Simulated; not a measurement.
# InAs: results and run times by method

The system is a crystal of composition InAs. A relaxation of cell and atoms at the r²SCAN level (4 atoms, 4×4×4 k mesh) finished in 39 s, on 1 thread of an Arm Neoverse V2. Every run below took under a minute.

Starting cell: 4 atoms, space group Fd-3m, edges of 5.509 Å, angles of 60°, 29.55 Å³ per atom. Relaxations of cell and atoms, run with an electronic-structure code. Settings: a 4×4×4 k mesh; no spin polarisation.

| Method | Basis | Relaxed volume (Å³/atom) | Gap (eV) | Wall time | Hardware |
| --- | --- | --- | --- | --- | --- |
| PBE | PAW, 420 eV | 22.66 | none | 12 s | 1 thread, Intel Xeon Platinum 8375C (Ice Lake) |
| r²SCAN | PAW, 500 eV | 22.14 | none | 39 s | 1 thread, Arm Neoverse V2 |

No ratio is drawn from the two times, since the runs differ in hardware and settings.

The r²SCAN run was launched with `dft run input.yaml --threads 1 --pin off --max-ram 3072MiB --backend cpu --events-out ev --progress --plain --runs-dir out`.

Each time is the wall time of a single run on a host shared with other jobs, which makes it rough. The program was a development build of December 2026, and later builds may differ in speed. The results hold for the settings shown, and need not be converged.
